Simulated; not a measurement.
# Timings for CH2KLi: PBE0 and CCSD(T)

CH2KLi (SMILES [Li]1[CH2][K]1) has 5 atoms, and is taken here as neutral and with spin multiplicity 3, which need not be its ground state. A run at the CCSD(T)/def2-TZVPP level (111 basis functions) took 27 s, on 1 thread of an Arm Neoverse V2. Every run below took under a minute.

Neighbour distances: K–C 2.83 Å, K–Li 3.17 Å, Li–C 2.00 Å, C–H 1.10 to 1.11 Å. Single points, run with an electronic-structure code. Settings: unrestricted. Hardware for each run: 1 thread of an Arm Neoverse V2.
- PBE0 (def2-TZVPD, 108 functions; also forces): 6.0 s; energy −646.43804 hartree, dipole 3.39 D
- CCSD(T) (def2-TZVPP, 111 functions; 6 frozen orbitals): 27 s; energy −645.98660 hartree, correlation energy −0.40012 hartree

No cost ratio is given, since the runs differ in settings.

The CCSD(T)/def2-TZVPP run was launched with `dft run input.yaml --threads 1 --pin off --max-ram 2610MiB --events-out events.jsonl --progress --plain --runs-dir runs`.

Times are wall-clock times, each measured once on a host shared with other jobs, which makes it rough. The program was a development build of December 2026, and later builds may differ in speed. Unless noted, its times include a search for a lower state from other starts. The results hold for the settings shown, and need not be converged.
